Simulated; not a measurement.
# How long does r²SCAN take for CH4BGe?

CH4BGe has 7 atoms, and is taken here with a charge of +1 and with spin multiplicity 1. A run at the r²SCAN-D4/def2-SVP level (80 basis functions) needed 1.6 s, on 2 threads of an Intel Xeon at 2.5 GHz (Skylake/Cascade Lake).

Neighbour distances: Ge–C 1.93 Å, B–C 1.40 Å, C–H 1.10 Å, B–H 1.15 Å. No bond of normal length joins CH2BGe, H and H, which come within 0.83 Å. Single points, computed with an electronic-structure code. Each one ran with 2 threads of an Intel Xeon at 2.5 GHz (Skylake/Cascade Lake).

| Method | Basis | Energy (hartree) | Wall time | Notes |
| --- | --- | --- | --- | --- |
| r²SCAN-D4 | def2-SVP (80 functions) | −2141.60126 | 1.6 s | no search from other starts |
| HF | STO-3G (32 functions) | −2115.50397 | 0.35 s |  |

No cost ratio is given, since the runs differ in settings.

The r²SCAN-D4/def2-SVP run was launched with `dft run input.yaml --threads 2 --pin off --max-ram 4350MiB --events-out events.jsonl --progress --plain --runs-dir runs`.

Each time is the wall time of a single run on a shared host, where other jobs can slow it. The program was a development build of December 2026, and later builds may differ in speed. Unless noted, its times include a search for a lower state from other starts. Results belong to these settings; their convergence is not shown here.
